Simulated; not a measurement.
# CHAuSi: results and run times by method

CHAuSi (SMILES [CH]1=[Si+][Au-]1) has 4 atoms, and is taken here as neutral and with spin multiplicity 3, which need not be its ground state. A run at the PBE0/def2-TZVPD level (132 basis functions) finished in 26 s, on 1 thread of an Intel Xeon at 2.5 GHz (Skylake/Cascade Lake). Every run below took under a minute.

Neighbour distances: Au–Si 2.56 Å, Au–C 2.06 Å, Si–C 1.71 Å, C–H 1.09 Å. Single point, computed with an electronic-structure code. Settings: def2-TZVPD (132 functions); unrestricted; core potential. PBE0 took 26 s on 1 thread of an Intel Xeon at 2.5 GHz (Skylake/Cascade Lake). Result: energy −463.65026 hartree.

Another geometry was used too. Neighbour distances: Au–Si 2.70 Å, Au–C 2.08 Å, Si–C 1.74 Å, C–H 1.07 Å. Single point, run with an electronic-structure code. Settings: def2-SVP (69 functions); unrestricted; no search from other starts; core potential. r²SCAN-D4 took 5.4 s on 1 thread of an Intel Xeon at 2.5 GHz (Skylake/Cascade Lake). Result: energy −463.68314 hartree.

The PBE0/def2-TZVPD run was launched with `dft run input.yaml --threads 1 --pin off --max-ram 2610MiB --events-out events.jsonl --progress --plain --runs-dir runs`.

Times are wall-clock times, each measured once on a host shared with other jobs, which makes it rough. The program was a development build of December 2026, and later builds may differ in speed. Unless noted, its times include a search for a lower state from other starts. The results hold for the settings shown, and need not be converged.
